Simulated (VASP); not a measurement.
CaY3Os: results and run times by method

The system is a crystal of composition CaY3Os. A run at the r²SCAN level (5 atoms, 6×6×6 k mesh) needed 9.1 min in VASP, with 1 MPI rank on an Intel Xeon. Every run below took under ten minutes.

Cell: 5 atoms, space group Pm-3m, edges of 5.473 Å, angles of 90°, 32.79 Å³ per atom. Single points, run with VASP 6.6.1. Settings: a 6×6×6 k mesh; no spin polarisation.

Method  Basis                          Gap (eV)  Pressure (GPa)  Wall time  Hardware
PBE     PAW (Ca_sv, Os, Y_sv), 600 eV  none      0.0             2.0 min    1 MPI rank, AMD EPYC (Zen 5)
r²SCAN  PAW (Ca_sv, Os, Y_sv), 660 eV  none      −0.1            9.1 min    1 MPI rank, Intel Xeon

No cost ratio is given, since the runs differ in hardware and settings. The time of r²SCAN includes a first step with PBE, which took 2.6 min.

Each step of the r²SCAN run was launched with:
    mpirun -np 1 vasp_std > vasp.out

Times are wall-clock times, each measured once on a shared host, where other jobs can slow it. The results hold for the settings shown, and need not be converged.
